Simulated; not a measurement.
# How long does CCSD(T) take for AlSiNH8O2F?

AlSiNH8O2F has 14 atoms, and is taken here as neutral and with spin multiplicity 2. A run at the CCSD(T)/def2-TZVPP level (320 basis functions) took 30 s, on one NVIDIA H100 GPU and 4 threads of an AMD EPYC 7R13 (Zen 3). Every run below took under a minute.

Neighbour distances include: Al–F 1.68 Å, Si–O 1.68 Å, Al–O 1.92 Å, Al–N 1.87 Å. No bond of normal length joins AlSiNH6OF and H2O, which come within 1.46 Å. The geometry need not be a minimum. Single points, run with an electronic-structure code. Settings: unrestricted.

| Method | Basis | Energy (hartree) | Correlation energy (hartree) | Wall time | Hardware | Notes |
| --- | --- | --- | --- | --- | --- | --- |
| LDA | def2-TZVPP (320 functions) | −837.68066 | – | 5.5 s | 1 × NVIDIA H100 + 4 threads, AMD EPYC 7R13 (Zen 3) |  |
| PBE-D4 | def2-TZVPP (320 functions) | −841.48526 | – | 7.5 s | 1 × NVIDIA H100 + 4 threads, AMD EPYC 7R13 (Zen 3) |  |
| B97M-V | def2-TZVPP (320 functions) | −841.85857 | – | 7.5 s | 1 × NVIDIA H100 + 4 threads, AMD EPYC 7R13 (Zen 3) |  |
| r²SCAN-D4 | def2-TZVPP (320 functions) | −841.90218 | – | 6.5 s | 1 × NVIDIA H100 + 4 threads, AMD EPYC 7R13 (Zen 3) |  |
| HF | STO-3G (46 functions) | −828.78461 | – | 0.41 s | 4 threads, AMD EPYC 7R13 (Zen 3) |  |
| B3LYP-D4 | def2-TZVPP (320 functions) | −842.16430 | – | 3.6 s | 1 × NVIDIA H100 + 4 threads, AMD EPYC 7R13 (Zen 3) |  |
| PBE0-D4 | def2-TZVPP (320 functions) | −841.54054 | – | 4.5 s | 1 × NVIDIA H100 + 4 threads, AMD EPYC 7R13 (Zen 3) |  |
| ωB97M-V | def2-TZVPP (320 functions) | −841.94654 | – | 10 s | 1 × NVIDIA H100 + 4 threads, AMD EPYC 7R13 (Zen 3) |  |
| PBE-QIDH | def2-TZVPP (320 functions) | −841.32718 | – | 3.8 s | 1 × NVIDIA H100 + 4 threads, AMD EPYC 7R13 (Zen 3) | 14 frozen orbitals |
| MP2 | def2-QZVPP (608 functions) | −840.75687 | −1.28190 | 9.5 s | 1 × NVIDIA H100 + 4 threads, AMD EPYC 7R13 (Zen 3) | 14 frozen orbitals |
| RPA@PBE | def2-TZVPP (320 functions) | −841.25666 | −1.89826 | 4.9 s | 1 × NVIDIA H100 + 4 threads, AMD EPYC 7R13 (Zen 3) | 14 frozen orbitals |
| CCSD(T) | def2-TZVPP (320 functions) | −840.70451 | −1.26182 | 30 s | 1 × NVIDIA H100 + 4 threads, AMD EPYC 7R13 (Zen 3) | 14 frozen orbitals |

No ratio to PBE-D4/def2-TZVPP is drawn for the higher levels, because of different settings or searches for a lower state.

The CCSD(T)/def2-TZVPP run was launched with `dft run in.yaml --threads 4 --pin off --events-out ev --progress --plain --max-ram 66560MiB --backend cuda --devices 0, --max-vram 37GiB`.

Each time is the wall time of a single run on a host shared with other jobs, which makes it rough. Other jobs may have used the GPU too. The times of the program are those of a development build of December 2026. Unless noted, its times include a search for a lower state from other starts. Results belong to these settings; their convergence is not shown here.
